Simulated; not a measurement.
# How long does r²SCAN take for Li4HgGe2S7?

The system is a periodic cell of composition Li4HgGe2S7. A run at the r²SCAN level (28 atoms, 5×5×3 k mesh) took 10 min, on 2 threads of an Arm Neoverse N1.

Starting cell: 28 atoms, space group Cc, edges of 9.093, 9.093 and 10.161 Å, angles of 93.1°, 93.1° and 43.8°, 20.71 Å³ per atom. Relaxation of the atoms, run with an electronic-structure code. Further output: populations, fields on a grid and field gradients. Settings: plane waves to 420 eV with PAW; a 5×5×3 k mesh; no spin polarisation. PBE took 16 min on 2 threads of an Arm Neoverse N1. Result: gap 2.26 eV.

Cell: 28 atoms, space group Cc, edges of 9.093, 9.093 and 10.161 Å, angles of 93.1°, 93.1° and 43.8°, 20.71 Å³ per atom. Single point with forces, stress, populations and field gradients, run with an electronic-structure code. Settings: plane waves to 500 eV with PAW; a 5×5×3 k mesh; no spin polarisation. r²SCAN took 10 min on 2 threads of an Arm Neoverse N1. Result: gap 2.66 eV, pressure −0.1 GPa, largest force 0.336 eV/Å.

The r²SCAN run was launched with `dft run input.yaml --threads 2 --pin off --max-ram 5120MiB --backend cpu --events-out ev --progress --plain --runs-dir out`.

Each time is the wall time of a single run on a shared host, where other jobs can slow it. The times of the program are those of a development build of December 2026. Gaps are read on the k mesh, which can miss the band edges. Results belong to these settings; their convergence is not shown here.
